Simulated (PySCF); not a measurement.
# C3H8GaO: results and run times by method

C3H8GaO has 13 atoms, and is taken here with a charge of +1 and with spin multiplicity 1. A run at the PBE0-D3(BJ)/def2-TZVP level (220 basis functions) needed 13 s in PySCF, on 1 thread of an Arm Neoverse V2. Every run below took under a minute.

Neighbour distances include: Ga–O 2.13 Å, C–O 1.47 Å, C–C 1.51 Å, O–H 0.97 Å. Single points, run with PySCF 2.14.0 (with in-house routines). Settings: def2-TZVP (220 functions); density fitting. Hardware for each run: 1 thread of an Arm Neoverse V2.
- BLYP-D3(BJ): 22 s; energy −2119.09246 hartree, HOMO–LUMO gap 4.86 eV
- OPBE: 21 s; energy −2119.51868 hartree, HOMO–LUMO gap 5.10 eV
- M06-L: 35 s; energy −2118.99480 hartree, HOMO–LUMO gap 5.41 eV
- LC-ωPBE: 23 s; energy −2118.69445 hartree, HOMO–LUMO gap 11.52 eV
- PBE0-D3(BJ): 13 s; energy −2118.60083 hartree, HOMO–LUMO gap 6.86 eV

With matching settings and hardware, PBE0-D3(BJ) took about 0.57 times as long as BLYP-D3(BJ). A ratio under one can come from fewer iterations or a quieter host. No ratio to BLYP-D3(BJ) is drawn for M06-L, since the runs differ in settings.

Times are wall-clock times, each measured once on a shared host, where other jobs can slow it. The results hold for the settings shown, and need not be converged.
